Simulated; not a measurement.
# AgSe2 at 3 levels of theory: results, times and hardware

AgSe2 has 3 atoms, and is taken here with a charge of +1 and with spin multiplicity 3, which need not be its ground state. A run at the PBE0-D4/def2-TZVP level (136 basis functions) took 4.2 s, on 4 threads of an Arm Neoverse V2. Every run below took under ten seconds.

Neighbour distances: Ag–Se 2.49 Å, Se–Se 2.26 Å. Single points, run with an electronic-structure code. Settings: def2-TZVP (136 functions); unrestricted; no search from other starts; core potential. Each run used 4 threads of an Arm Neoverse V2.
- PBE-D4 (started from an earlier run): 2.5 s; energy −4949.15666 hartree
- r²SCAN-D4 (started from an earlier run): 5.5 s; energy −4949.88087 hartree
- PBE0-D4: 4.2 s; energy −4949.28533 hartree

No ratio to PBE-D4 is drawn for r²SCAN-D4 or PBE0-D4, because of different settings or a start from an earlier run.

The PBE0-D4 run was launched with `dft run in.yaml --threads 4 --pin off --events-out ev --progress --plain --max-ram 3916MiB`.

Times are wall-clock times, each measured once on a shared host, where other jobs can slow it. The program was a development build of December 2026, and later builds may differ in speed. Results belong to these settings; their convergence is not shown here.
